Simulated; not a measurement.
# C4H8FGa: results and run times by method

C4H8FGa has 14 atoms, and is taken here as neutral and with spin multiplicity 1. A run at the r²SCAN-D4/def2-SVP level (142 basis functions) took 1.8 s, on 2 threads of an Intel Xeon 6975P-C (Granite Rapids).

Neighbour distances include: Ga–F 2.21 Å, Ga–C 2.03 to 2.05 Å, C–F 1.49 Å, C–C 1.33 to 1.47 Å. Single points, computed with an electronic-structure code. Each one ran with 2 threads of an Intel Xeon 6975P-C (Granite Rapids).

| Method | Basis | Energy (hartree) | HOMO–LUMO gap (eV) | Wall time | Notes |
| --- | --- | --- | --- | --- | --- |
| r²SCAN-D4 | def2-SVP (142 functions) | −2181.29312 | 4.53 | 1.8 s | no search from other starts |
| HF | STO-3G (51 functions) | −2153.11903 | – | 0.34 s |  |

No cost ratio is given, since the runs differ in settings.

The r²SCAN-D4/def2-SVP run was launched with `dft run input.yaml --threads 2 --pin off --max-ram 5220MiB --events-out events.jsonl --progress --plain --runs-dir runs`.

Each time is the wall time of a single run on a host shared with other jobs, which makes it rough. The program was a development build of December 2026, and later builds may differ in speed. Unless noted, its times include a search for a lower state from other starts. Results belong to these settings; their convergence is not shown here.
